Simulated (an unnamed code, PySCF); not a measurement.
# Timings for C2H7NSSi2: OPBE, PBE0 and more

C2H7NSSi2 (SMILES N#CCS[SiH2][SiH3]) has 13 atoms, and is taken here as neutral and with spin multiplicity 1. An NMR calculation at the PBE0/pcSseg-1 level (158 basis functions) took 23 s in PySCF, on 1 thread of an Intel Xeon Platinum 8488C (Sapphire Rapids).

Neighbour distances include: Si–S 2.17 Å, Si–Si 2.32 Å, C–S 1.84 Å, C–N 1.14 Å. NMR calculations with field gradients, computed with PySCF 2.14.0 (with in-house routines). Settings: density fitting. Each one ran with 1 thread of an Intel Xeon Platinum 8488C (Sapphire Rapids).
- OPBE (pcseg-1, 131 functions; also a triplet excitation): 25 s; mean C shielding 130.4 ppm, mean H shielding 27.89 ppm, HOMO–LUMO gap 4.65 eV
- PBE0 (pcSseg-1, 158 functions): 23 s; mean C shielding 119.0 ppm, mean H shielding 27.85 ppm, HOMO–LUMO gap 6.50 eV
- WP04 (pcSseg-1, 158 functions): 25 s; mean C shielding 107.6 ppm, mean H shielding 28.58 ppm, HOMO–LUMO gap 5.81 eV

No ratio to OPBE/pcseg-1 is drawn for PBE0/pcSseg-1 or WP04/pcSseg-1, since the runs differ in settings.

Another geometry was used too. Neighbour distances include: Si–S 2.18 Å, Si–Si 2.32 Å, C–S 1.84 Å, C–N 1.14 Å. Single point, run with the unnamed code. Settings: def2-SVP (131 functions); no search from other starts; r²SCAN-D4 on 4 threads of an Arm Neoverse V1. Result: energy −1111.76982 hartree.

The r²SCAN-D4/def2-SVP run was launched with `dft run input.yaml --threads 4 --pin off --max-ram 7830MiB --events-out events.jsonl --progress --plain --runs-dir runs`.

Each time is the wall time of a single run on a shared host, where other jobs can slow it. The unnamed code was a development build of December 2026. The results hold for the settings shown, and need not be converged.
